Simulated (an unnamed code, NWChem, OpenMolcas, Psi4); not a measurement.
# Timings for C4H10O: PBE, CCSD(T) and more

C4H10O has 15 atoms, and is taken here with a charge of +1 and with spin multiplicity 2. A run at the CCSD(T)/def2-SVP level (120 basis functions) needed 9.7 min in the unnamed code, on 1 thread of an Arm Neoverse V2.

Neighbour distances: C–O 1.40 to 1.41 Å, C–C 1.51 to 1.52 Å, C–H 1.09 to 1.10 Å. Single points, run with the unnamed code. Settings: unrestricted. Hardware for each run: 1 thread of an Arm Neoverse V2.

| Method | Basis | Energy (hartree) | Correlation energy (hartree) | Wall time | Notes |
| --- | --- | --- | --- | --- | --- |
| PBE | def2-SVP (120 functions) | −232.82821 | – | 28 s |  |
| SVWN5 | def2-SVP (120 functions) | −231.08847 | – | 17 s |  |
| r²SCAN | def2-SVP (120 functions) | −232.98946 | – | 52 s |  |
| HF | def2-SVP (120 functions) | −231.64962 | – | 12 s |  |
| B3LYP | 6-31G* (95 functions) | −233.30867 | – | 27 s |  |
| MP2 | def2-SVP (120 functions) | −232.36503 | −0.71541 | 15 s | 5 frozen orbitals |
| CCSD(T) | def2-SVP (120 functions) | −232.46401 | −0.81439 | 9.7 min | 5 frozen orbitals |

No ratio to PBE/def2-SVP is drawn for the higher levels, because of different settings or searches for a lower state. MP2/def2-SVP gives 88 % of the correlation energy of CCSD(T)/def2-SVP.

The geometry is the same as above. Single points, run with Psi4 1.11. Settings: def2-SVP (120 functions); unrestricted.

| Method | Energy (hartree) | Correlation energy (hartree) | Hardware | Notes |
| --- | --- | --- | --- | --- |
| PBE | −232.82821 | – | 1 thread, Intel Xeon Platinum 8375C (Ice Lake) | also forces |
| r²SCAN | −232.98948 | – | 1 thread, Intel Xeon 6975P-C (Granite Rapids) | also forces |
| HF | −231.64962 | – | 1 thread, Intel Xeon Platinum 8488C (Sapphire Rapids) | also forces |
| B3LYP | −233.13287 | – | 1 thread, Intel Xeon 6975P-C (Granite Rapids) | also forces |
| B2PLYP | −232.86093 | – | 1 thread, AMD EPYC 9R45 (Zen 5) | 5 frozen orbitals; density fitting for correlation |
| MP2 | −232.36503 | −0.71541 | 1 thread, Intel Xeon Platinum 8488C (Sapphire Rapids) | 5 frozen orbitals |

No ratio to PBE is drawn for the higher levels, since the runs differ in hardware or settings.

The geometry is the same as above. Single points, run with OpenMolcas 26.06. Settings: def2-SVP (120 functions); unrestricted. Hardware for each run: 1 thread of an Arm Neoverse V2.

| Method | Energy (hartree) |
| --- | --- |
| PBE | −232.82821 |
| r²SCAN | −232.98945 |
| HF | −231.64962 |
| B3LYP | −233.13287 |

The geometry is the same as above. Single points, computed with NWChem 7.3.0. Settings: unrestricted.

| Method | Basis | Energy (hartree) | Correlation energy (hartree) | Hardware | Notes |
| --- | --- | --- | --- | --- | --- |
| SVWN5 | SBKJC-VDZ | −43.86026 | – | 1 thread, Intel Xeon 6975P-C (Granite Rapids) | core potential |
| HF | def2-SVP (120 functions) | −231.64962 | – | 1 thread, AMD EPYC 7R13 (Zen 3) |  |
| ωB97X | def2-SVP (120 functions) | −233.06429 | – | 1 thread, AMD EPYC 9R45 (Zen 5) |  |
| B2PLYP | def2-SVP (120 functions) | −232.86103 | – | 1 thread, AMD EPYC 9R45 (Zen 5) | 5 frozen orbitals |
| MP2 | def2-SVP (120 functions) | −232.36503 | −0.71541 | 1 thread, AMD EPYC 7R13 (Zen 3) | 5 frozen orbitals |

The CCSD(T)/def2-SVP run was launched with `dft run input.yaml --threads 1 --pin off --max-ram 3480MiB --events-out events.jsonl --progress --plain --runs-dir runs`.

Each time is the wall time of a single run on a host shared with other jobs, which makes it rough. The unnamed code was a development build of December 2026, and later builds may differ in speed. Unless noted, its times include a search for a lower state from other starts. The results hold for the settings shown, and need not be converged.
